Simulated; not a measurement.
# LaHf31O63 at 2 levels of theory: results, times and hardware

The system is a supercell of composition LaHf31O63 with a charge of +2 per cell. A run at the HSE06 level (95 atoms, 1×1×1 shifted k mesh) took 2.0 min, on one NVIDIA GB200 GPU and 8 threads of an Arm Neoverse V2. Every run below took under five minutes.

Cell: 95 atoms, edges of 10.192, 10.353 and 10.541 Å, angles of 90°, 99.6° and 90°, 11.54 Å³ per atom. Single point with forces, populations and analysis of states, run with an electronic-structure code. Settings: plane waves to 420 eV with PAW; a 1×1×1 shifted k mesh; spin-polarised; symmetry off. HSE06 took 2.0 min on one NVIDIA GB200 GPU and 8 threads of an Arm Neoverse V2. Result: gap 0.48 eV, largest force 1.671 eV/Å, net moment 1.00 μB.

The forces show that the atoms are well away from equilibrium.

Another structure of this composition: 95 atoms, edges of 10.457, 10.035 and 10.083 Å, angles of 90°, 11.14 Å³ per atom. Single point with forces, populations and analysis of states, run with an electronic-structure code. Settings: plane waves to 500 eV with PAW; a 1×1×1 shifted k mesh; spin-polarised; symmetry off. r²SCAN took 10 s on one NVIDIA GB200 GPU and 8 threads of an Arm Neoverse V2. Result: gap 0.02 eV, largest force 0.306 eV/Å, net moment 1.00 μB.

The HSE06 run was launched with `dft run in.yaml --threads 8 --pin off --max-ram 118750MiB --runs-dir r --events-out ev --progress --plain --backend cuda --devices 0, --max-vram 170GiB`.

Times are wall-clock times, each measured once on a shared host, where other jobs can slow it. Other jobs may have used the GPU too. The program was a development build of December 2026, and later builds may differ in speed. With spin, its times can include a search for a lower state. Gaps lie between the cell's highest filled and lowest empty level on the k mesh. The results hold for the settings shown, and need not be converged.
